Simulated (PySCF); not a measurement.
# BSiH5 at 4 levels of theory: results, times and hardware

BSiH5 has 7 atoms, and is taken here as neutral and with spin multiplicity 1. A run at the CCSD(T)/ma-def2-TZVP level (106 basis functions) took 18 s in PySCF, on 1 thread of an Arm Neoverse V2. Every run below took under a minute.

Neighbour distances: B–Si 2.02 Å, Si–H 1.48 to 1.65 Å, B–H 1.19 to 1.38 Å. Single points, computed with PySCF 2.14.0 (with in-house routines). Each one ran with 1 thread of an Arm Neoverse V2.
- HF (ma-def2-TZVP, 106 functions; density fitting): 0.33 s; energy −316.44164 hartree, HOMO–LUMO gap 9.21 eV, dipole 2.08 D
- PBE0-D3(BJ) (def2-TZVP, 98 functions; density fitting): 1.0 s; energy −317.11186 hartree, HOMO–LUMO gap 4.58 eV, dipole 1.95 D
- MP2 (ma-def2-TZVP, 106 functions; 6 frozen orbitals): 1.5 s; energy −316.68475 hartree, correlation energy −0.24310 hartree
- CCSD(T) (ma-def2-TZVP, 106 functions; 6 frozen orbitals): 18 s; energy −316.73706 hartree, correlation energy −0.29540 hartree

No ratio to HF/ma-def2-TZVP is drawn for PBE0-D3(BJ)/def2-TZVP, MP2/ma-def2-TZVP or CCSD(T)/ma-def2-TZVP, since the runs differ in settings. MP2/ma-def2-TZVP gives 82 % of the correlation energy of CCSD(T)/ma-def2-TZVP.

Each time is the wall time of a single run on a host shared with other jobs, which makes it rough. Results belong to these settings; their convergence is not shown here.
